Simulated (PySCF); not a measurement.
# C3H11NSi2: results and run times by method

C3H11NSi2 (SMILES [SiH3][SiH2]NC1CC1) has 17 atoms, and is taken here as neutral and with spin multiplicity 1. An NMR calculation at the PBE0/pcSseg-1 level (171 basis functions) needed 21 s in PySCF, on 1 thread of an Arm Neoverse V1. Every run below took under a minute.

Neighbour distances include: Si–Si 2.30 Å, Si–N 1.72 Å, C–N 1.42 Å, C–C 1.49 to 1.51 Å. NMR calculations with field gradients, run with PySCF 2.14.0 (with in-house routines). Settings: pcSseg-1 (171 functions); density fitting. Each one ran with 1 thread of an Arm Neoverse V1.
- BLYP (continuum solvent, benzene; also a triplet excitation): 20 s; mean C shielding 159.3 ppm, mean H shielding 29.72 ppm, HOMO–LUMO gap 4.20 eV
- HCTH407 (also a triplet excitation): 32 s; mean C shielding 165.3 ppm, mean H shielding 29.62 ppm, HOMO–LUMO gap 4.24 eV
- PBE0: 21 s; mean C shielding 169.4 ppm, mean H shielding 29.68 ppm, HOMO–LUMO gap 6.26 eV

No ratio to BLYP is drawn for PBE0, since the runs differ in settings.

Times are wall-clock times, each measured once on a shared host, where other jobs can slow it. The results hold for the settings shown, and need not be converged.
